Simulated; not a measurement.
# How long does r²SCAN take for GeSiNH2F2?

GeSiNH2F2 has 7 atoms, and is taken here as neutral and with spin multiplicity 2. A run at the r²SCAN-D4/def2-SVP level (102 basis functions) needed 2.0 s, on 2 threads of an Intel Xeon 6975P-C (Granite Rapids).

Neighbour distances: Ge–F 1.87 Å, Ge–N 1.82 Å, Si–F 1.62 Å, Si–N 1.62 Å. No bond of normal length joins GeSiNF2, H and H, which come within 0.79 Å. Single points, run with an electronic-structure code. Settings: unrestricted. Each one ran with 2 threads of an Intel Xeon 6975P-C (Granite Rapids).

| Method | Basis | Energy (hartree) | Wall time | Notes |
| --- | --- | --- | --- | --- |
| r²SCAN-D4 | def2-SVP (102 functions) | −2621.44639 | 2.0 s | no search from other starts |
| HF | STO-3G (44 functions) | −2588.22622 | 1.0 s |  |

No ratio is drawn from the two times, since the runs differ in settings. ⟨S²⟩ of the unrestricted determinant reaches 0.94, against 0.75 for a pure spin state.

The r²SCAN-D4/def2-SVP run was launched with `dft run input.yaml --threads 2 --pin off --max-ram 4350MiB --events-out events.jsonl --progress --plain --runs-dir runs`.

Times are wall-clock times, each measured once on a host shared with other jobs, which makes it rough. The program was a development build of December 2026, and later builds may differ in speed. Unless noted, its times include a search for a lower state from other starts. The results hold for the settings shown, and need not be converged.
